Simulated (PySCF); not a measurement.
# How long does PBE0 take for C5H9FOS?

C5H9FOS (SMILES CC1CS(=O)CC1F) has 17 atoms, and is taken here as neutral and with spin multiplicity 1. A run at the PBE0/def2-SVP level (161 basis functions) took 11 s in PySCF, on 1 thread of an Arm Neoverse V1. Every run below took under a minute.

Neighbour distances include: S–O 1.46 Å, C–S 1.86 to 1.87 Å, C–F 1.38 Å, C–C 1.52 to 1.53 Å. Single points, run with PySCF 2.14.0 (with in-house routines). Settings: def2-SVP (161 functions); density fitting. Each run used 1 thread of an Arm Neoverse V1.

| Method | Energy (hartree) | HOMO–LUMO gap (eV) | Dipole (D) | Wall time | Notes |
| --- | --- | --- | --- | --- | --- |
| OPBE | −768.58036 | 5.18 | 3.60 | 9.7 s | continuum solvent, methanol |
| PBE0 | −768.21259 | 7.40 | 3.37 | 11 s | continuum solvent, benzene |

No cost ratio is given, since the runs differ in settings.

Each time is the wall time of a single run on a shared host, where other jobs can slow it. The results hold for the settings shown, and need not be converged.
